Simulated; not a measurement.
# Timings for K5F5: PBE, r²SCAN and more

The system is a slab of composition K5F5. A run at the r²SCAN level (10 atoms, 10×10×1 k mesh) took 36 s, on 1 thread of an Intel Xeon 6975P-C (Granite Rapids). Every run below took under five minutes.

Cell: 10 atoms, edges of 3.760, 3.760 and 25.635 Å, angles of 90°. Single points with forces and stress, computed with an electronic-structure code. Settings: no spin polarisation. Each one ran with 1 thread of an Intel Xeon 6975P-C (Granite Rapids).
- LDA (plane waves to 420 eV with PAW; 7×7×1 mesh): 12 s; gap 5.48 eV, largest force 0.198 eV/Å
- PBE (plane waves to 420 eV with PAW; 7×7×1 mesh; also fields on a grid): 9.9 s; gap 5.32 eV, largest force 0.114 eV/Å
- r²SCAN (plane waves to 500 eV with PAW; 10×10×1 mesh): 36 s; gap 6.12 eV, largest force 0.084 eV/Å

No ratio to PBE is drawn for r²SCAN, since the runs differ in settings.

The starting cell is the same as above. Relaxation of the atoms, computed with an electronic-structure code. Settings: plane waves to 500 eV with PAW; a 7×7×1 k mesh; no spin polarisation. r²SCAN took 63 s on 1 thread of an Intel Xeon 6975P-C (Granite Rapids). Result: gap 6.06 eV.

The r²SCAN (single point) run was launched with `dft run input.yaml --threads 1 --pin off --max-ram 3072MiB --backend cpu --events-out ev --progress --plain --runs-dir out`.

Each time is the wall time of a single run on a host shared with other jobs, which makes it rough. The times of the program are those of a development build of December 2026. Gaps lie between the cell's highest filled and lowest empty level on the k mesh. Results belong to these settings; their convergence is not shown here.
